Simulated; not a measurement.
# What B97M-V and r²SCANh cost for C3H6FIn

C3H6FIn has 11 atoms, and is taken here with a charge of −1 and with spin multiplicity 2. A run at the r²SCANh/def2-mTZVPP level (147 basis functions) took 6.5 s, on 4 threads of an Arm Neoverse V2.

Neighbour distances include: In–C 2.19 Å, C–F 1.36 Å, C–C 1.32 to 1.46 Å, In–H 1.72 to 1.73 Å. Single points, computed with an electronic-structure code. Settings: unrestricted. Each one ran with 4 threads of an Arm Neoverse V2.

| Method | Basis | Energy (hartree) | Wall time | Notes |
| --- | --- | --- | --- | --- |
| B97M-V | STO-3G (53 functions) | −5899.25398 | 4.7 s |  |
| r²SCANh | def2-mTZVPP (147 functions) | −407.87111 | 6.5 s | core potential |

No cost ratio is given, since the runs differ in settings.

The r²SCANh/def2-mTZVPP run was launched with `dft run in.yaml --threads 4 --pin off --events-out ev --progress --plain --max-ram 10444MiB`.

Times are wall-clock times, each measured once on a shared host, where other jobs can slow it. The times of the program are those of a development build of December 2026. Unless noted, its times include a search for a lower state from other starts. The results hold for the settings shown, and need not be converged.
